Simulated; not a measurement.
# SiPH2O at 2 levels of theory: results, times and hardware

SiPH2O (SMILES [Si]OP) has 5 atoms, and is taken here as neutral and with spin multiplicity 2. A run at the r²SCAN-D4/def2-SVP level (60 basis functions) took 1.5 s, on 2 threads of an Intel Xeon at 2.7 GHz. Every run below took under ten seconds.

Neighbour distances: P–O 1.66 Å, Si–O 1.64 Å, P–H 1.41 Å. Single points, run with an electronic-structure code. Settings: unrestricted. Hardware for each run: 2 threads of an Intel Xeon at 2.7 GHz.
- r²SCAN-D4 (def2-SVP, 60 functions; no search from other starts): 1.5 s; energy −706.87101 hartree
- HF (STO-3G, 25 functions): 0.31 s; energy −697.44869 hartree

No cost ratio is given, since the runs differ in settings.

The r²SCAN-D4/def2-SVP run was launched with `dft run input.yaml --threads 2 --pin off --max-ram 4350MiB --events-out events.jsonl --progress --plain --runs-dir runs`.

Times are wall-clock times, each measured once on a shared host, where other jobs can slow it. The times of the program are those of a development build of December 2026. Unless noted, its times include a search for a lower state from other starts. The results hold for the settings shown, and need not be converged.
